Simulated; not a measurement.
The cost of calculations on CH3AlZn

CH3AlZn has 6 atoms, and is taken here as neutral and with spin multiplicity 1. A run at the CCSD(T)/def2-TZVP level (134 basis functions) needed 46 s, on 1 thread of an Arm Neoverse V1. Every run below took under a minute.

Neighbour distances: Zn–Al 2.89 Å, Al–C 2.00 Å, C–H 1.11 Å. Single points, run with an electronic-structure code. Each one ran with 1 thread of an Arm Neoverse V1.

Method   Basis                       Energy (hartree)  Correlation energy (hartree)  HOMO–LUMO gap (eV)  Dipole (D)  Wall time  Notes
PBE0     def2-TZVPD (158 functions)  −2061.30997       –                             3.40                0.76        8.1 s      also forces
CCSD(T)  def2-TZVP (134 functions)   −2060.19378       −0.87415                      –                   –           46 s       11 frozen orbitals

No cost ratio is given, since the runs differ in settings.

Another geometry was used too. Neighbour distances: Zn–Al 2.62 Å, Al–C 2.03 Å, C–H 1.10 Å. Single point, computed with an electronic-structure code. Settings: def2-SVP (78 functions); no search from other starts. r²SCAN-D4 took 2.4 s on 1 thread of an Arm Neoverse V1. Result: energy −2061.25270 hartree.

The CCSD(T)/def2-TZVP run was launched with:
    dft run input.yaml --threads 1 --pin off --max-ram 2610MiB --events-out events.jsonl --progress --plain --runs-dir runs

Each time is the wall time of a single run on a shared host, where other jobs can slow it. The times of the program are those of a development build of December 2026. Unless noted, its times include a search for a lower state from other starts. The results hold for the settings shown, and need not be converged.
